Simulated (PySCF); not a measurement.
# What BLYP and B3LYP cost for C4H5BO2

C4H5BO2 (SMILES C=CC1=COBO1) has 12 atoms, and is taken here as neutral and with spin multiplicity 1. An NMR calculation at the B3LYP/pcSseg-1 level (144 basis functions) finished in 18 s in PySCF, on 1 thread of an Arm Neoverse N1.

Neighbour distances include: C–O 1.36 to 1.37 Å, B–O 1.37 to 1.38 Å, C–C 1.34 to 1.44 Å, C–H 1.09 Å. NMR calculations, run with PySCF 2.14.0 (with in-house routines). Settings: pcSseg-1 (144 functions); density fitting. Each run used 1 thread of an Arm Neoverse N1.
- BLYP: 28 s; mean C shielding 41.9 ppm, mean H shielding 25.57 ppm, HOMO–LUMO gap 3.74 eV
- BP86: 28 s; mean C shielding 46.8 ppm, mean H shielding 25.37 ppm, HOMO–LUMO gap 3.75 eV
- B3LYP: 18 s; mean C shielding 43.9 ppm, mean H shielding 25.53 ppm, HOMO–LUMO gap 5.24 eV
- PBE0: 18 s; mean C shielding 49.6 ppm, mean H shielding 25.30 ppm, HOMO–LUMO gap 5.64 eV
- ωB97X-D: 23 s; mean C shielding 48.9 ppm, mean H shielding 25.42 ppm, HOMO–LUMO gap 9.12 eV

On like hardware and at like settings, PBE0 took about 0.63 times as long as BLYP. A ratio under one can come from fewer iterations or a quieter host.

Each time is the wall time of a single run on a host shared with other jobs, which makes it rough. Results belong to these settings; their convergence is not shown here.
